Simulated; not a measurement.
# How long does r²SCAN take for SiSbNH6S?

SiSbNH6S (SMILES [SiH3][NH][SbH][SH]) has 10 atoms, and is taken here as neutral and with spin multiplicity 1. A run at the r²SCAN-D4/def2-SVP level (106 basis functions) finished in 7.6 s, on 2 threads of an AMD EPYC (Zen 3). Every run below took under ten seconds.

Neighbour distances include: Sb–S 2.43 Å, Sb–N 2.01 Å, Si–N 1.73 Å, Sb–H 1.71 Å. Single points, computed with an electronic-structure code. Each run used 2 threads of an AMD EPYC (Zen 3).

| Method | Basis | Energy (hartree) | Wall time | Notes |
| --- | --- | --- | --- | --- |
| r²SCAN-D4 | def2-SVP (106 functions) | −986.06683 | 7.6 s | no search from other starts; core potential |
| HF | STO-3G (56 functions) | −6987.40818 | 2.8 s |  |

No ratio is drawn from the two times, since the runs differ in settings.

The r²SCAN-D4/def2-SVP run was launched with `dft run input.yaml --threads 2 --pin off --max-ram 4350MiB --events-out events.jsonl --progress --plain --runs-dir runs`.

Times are wall-clock times, each measured once on a shared host, where other jobs can slow it. The program was a development build of December 2026, and later builds may differ in speed. Unless noted, its times include a search for a lower state from other starts. The results hold for the settings shown, and need not be converged.
